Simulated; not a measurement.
# CH3BFGaO at 11 levels of theory: results, times and hardware

CH3BFGaO has 8 atoms, and is taken here as neutral and with spin multiplicity 1. A run at the CCSD(T)/def2-TZVPP level (214 basis functions) finished in 2.1 min, on 4 threads of an Arm Neoverse V2. Every run below took under five minutes.

Neighbour distances include: Ga–F 1.74 Å, Ga–O 1.87 Å, Ga–C 1.96 Å, Ga–B 2.30 Å. Single points, run with an electronic-structure code. Hardware for each run: 4 threads of an Arm Neoverse V2.

| Method | Basis | Energy (hartree) | Correlation energy (hartree) | HOMO–LUMO gap (eV) | Dipole (D) | Wall time | Notes |
| --- | --- | --- | --- | --- | --- | --- | --- |
| BLYP-D4 | def2-TZVPP (214 functions) | −2164.91489 | – | 4.57 | – | 1.9 s |  |
| revPBE-D4 | def2-TZVPP (214 functions) | −2164.67668 | – | 4.68 | – | 1.9 s |  |
| B97M-V | def2-TZVPP (214 functions) | −2164.46373 | – | 5.11 | – | 8.0 s |  |
| r²SCAN-D4 | def2-TZVPP (214 functions) | −2164.75430 | – | 5.21 | 2.59 | 4.6 s | also forces |
| BHLYP-D4 | def2-TZVPP (214 functions) | −2164.75030 | – | 9.03 | – | 2.9 s |  |
| HSE06-D4 | def2-TZVPP (214 functions) | −2164.35912 | – | 6.20 | – | 3.1 s |  |
| PBE0-D4 | def2-TZVPP (214 functions) | −2164.37102 | – | 6.98 | – | 2.8 s |  |
| B2PLYP | def2-TZVPP (214 functions) | −2164.35775 | – | – | – | 5.5 s | 13 frozen orbitals |
| MP2 | def2-QZVPP (407 functions) | −2163.37569 | −1.28005 | – | – | 19 s | 13 frozen orbitals |
| RPA@PBE | def2-TZVPP (214 functions) | −2163.46556 | −1.50067 | – | – | 4.8 s | 13 frozen orbitals |
| CCSD(T) | def2-TZVPP (214 functions) | −2163.06350 | −1.01903 | – | – | 2.1 min | 13 frozen orbitals |

On like hardware and at like settings, B2PLYP/def2-TZVPP took about 2.9 times as long as BLYP-D4/def2-TZVPP, RPA@PBE/def2-TZVPP about 2.5 times and CCSD(T)/def2-TZVPP about 64 times. No ratio to BLYP-D4/def2-TZVPP is drawn for r²SCAN-D4/def2-TZVPP or MP2/def2-QZVPP, since the runs differ in settings.

The CCSD(T)/def2-TZVPP run was launched with `dft run in.yaml --threads 4 --pin off --events-out ev --progress --plain --max-ram 10444MiB`.

Times are wall-clock times, each measured once on a host shared with other jobs, which makes it rough. The times of the program are those of a development build of December 2026. Unless noted, its times include a search for a lower state from other starts. Results belong to these settings; their convergence is not shown here.
